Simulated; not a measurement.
# What PBE and r²SCAN cost for ScRh3B

The system is a crystal of composition ScRh3B. A run at the r²SCAN level (5 atoms, 10×10×10 k mesh) took 98 s, on 1 thread of an AMD EPYC 7R43 (Zen 3).

Cell: 5 atoms, space group Pm-3m, edges of 4.118 Å, angles of 90°, 13.96 Å³ per atom. Single points with forces, stress, bands on a path, DOS, Bader charges, populations and fields on a grid, run with an electronic-structure code. Settings: a 10×10×10 k mesh; no spin polarisation. Each run used 1 thread of an AMD EPYC 7R43 (Zen 3).

| Method | Basis | Gap (eV) | Pressure (GPa) | Wall time |
| --- | --- | --- | --- | --- |
| LDA | PAW, 420 eV | none | −11.9 | 99 s |
| PBE | PAW, 420 eV | none | 0.0 | 75 s |
| r²SCAN | PAW, 500 eV | none | −3.9 | 98 s |

No ratio to PBE is drawn for r²SCAN, since the runs differ in settings.

The r²SCAN run was launched with `dft run input.yaml --threads 1 --pin off --max-ram 2560MiB --backend cpu --events-out ev --progress --plain --runs-dir out`.

Times are wall-clock times, each measured once on a shared host, where other jobs can slow it. The program was a development build of December 2026, and later builds may differ in speed. The results hold for the settings shown, and need not be converged.
